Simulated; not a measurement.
# Timings for GeSiH4SClF: SVWN5 and r²SCAN50

GeSiH4SClF has 9 atoms, and is taken here with a charge of +1 and with spin multiplicity 2. A run at the r²SCAN50-D3(BJ)/aug-cc-pVDZ level (176 basis functions) took 22 s, on 4 threads of an Arm Neoverse V1. Every run below took under a minute.

Neighbour distances include: Ge–S 2.24 Å, Si–Cl 2.04 Å, Si–S 2.10 Å, Si–F 1.59 Å. Single points, computed with an electronic-structure code. Settings: unrestricted. Each run used 4 threads of an Arm Neoverse V1.

| Method | Basis | Energy (hartree) | Wall time | Notes |
| --- | --- | --- | --- | --- |
| SVWN5 | def2-TZVPP (261 functions) | −3319.22863 | 7.5 s |  |
| r²SCAN50-D3(BJ) | aug-cc-pVDZ (176 functions) | −3326.71241 | 22 s | also forces |

No cost ratio is given, since the runs differ in settings.

The r²SCAN50-D3(BJ)/aug-cc-pVDZ run was launched with `dft run in.yaml --threads 4 --pin off --events-out ev --progress --plain --max-ram 10444MiB`.

Each time is the wall time of a single run on a host shared with other jobs, which makes it rough. The program was a development build of December 2026, and later builds may differ in speed. Unless noted, its times include a search for a lower state from other starts. Results belong to these settings; their convergence is not shown here.
